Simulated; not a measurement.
# The cost of calculations on CH4F2

CH4F2 (SMILES CF.F) has 7 atoms, and is taken here as neutral and with spin multiplicity 1. A run at the CCSD(T)/def2-TZVPPD level (185 basis functions) needed 49 s, on 2 threads of an Arm Neoverse V2.

Neighbour distances: C–F 1.39 Å, F–H 0.93 Å, C–H 1.09 Å. No bond of normal length joins HF and CH3F, which come within 1.74 Å. Single points, run with an electronic-structure code. Each one ran with 2 threads of an Arm Neoverse V2.

| Method | Basis | Energy (hartree) | Correlation energy (hartree) | Wall time | Notes |
| --- | --- | --- | --- | --- | --- |
| PBE-D4 | def2-TZVPPD (185 functions) | −240.05683 | – | 1.4 s |  |
| revPBE-D4 | def2-TZVPPD (185 functions) | −240.23189 | – | 1.6 s |  |
| B97M-V | def2-TZVPPD (185 functions) | −240.22671 | – | 7.0 s |  |
| r²SCAN-D4 | def2-TZVPPD (185 functions) | −240.19254 | – | 2.6 s |  |
| HF | STO-3G (19 functions) | −235.74660 | – | 0.10 s |  |
| B3LYP-D4 | def2-TZVPPD (185 functions) | −240.31627 | – | 2.2 s |  |
| HSE06-D4 | def2-TZVPPD (185 functions) | −240.05187 | – | 2.0 s |  |
| ωB97M-V | def2-TZVPPD (185 functions) | −240.22218 | – | 6.0 s |  |
| B2PLYP | def2-TZVPPD (185 functions) | −240.16138 | – | 3.6 s | 3 frozen orbitals |
| MP2 | def2-QZVPPD (327 functions) | −239.95486 | −0.76941 | 11 s | 3 frozen orbitals |
| CCSD(T) | def2-TZVPPD (185 functions) | −239.92567 | −0.75011 | 49 s | 3 frozen orbitals |

At the same numerical settings on the same kind of machine, ωB97M-V/def2-TZVPPD took about 4.3 times as long as PBE-D4/def2-TZVPPD, B2PLYP/def2-TZVPPD about 2.5 times and CCSD(T)/def2-TZVPPD about 35 times. No ratio to PBE-D4/def2-TZVPPD is drawn for MP2/def2-QZVPPD, since the runs differ in settings.

The CCSD(T)/def2-TZVPPD run was launched with `dft run in.yaml --threads 2 --pin off --events-out ev --progress --plain --max-ram 5222MiB`.

Each time is the wall time of a single run on a host shared with other jobs, which makes it rough. The program was a development build of December 2026, and later builds may differ in speed. Unless noted, its times include a search for a lower state from other starts. Results belong to these settings; their convergence is not shown here.
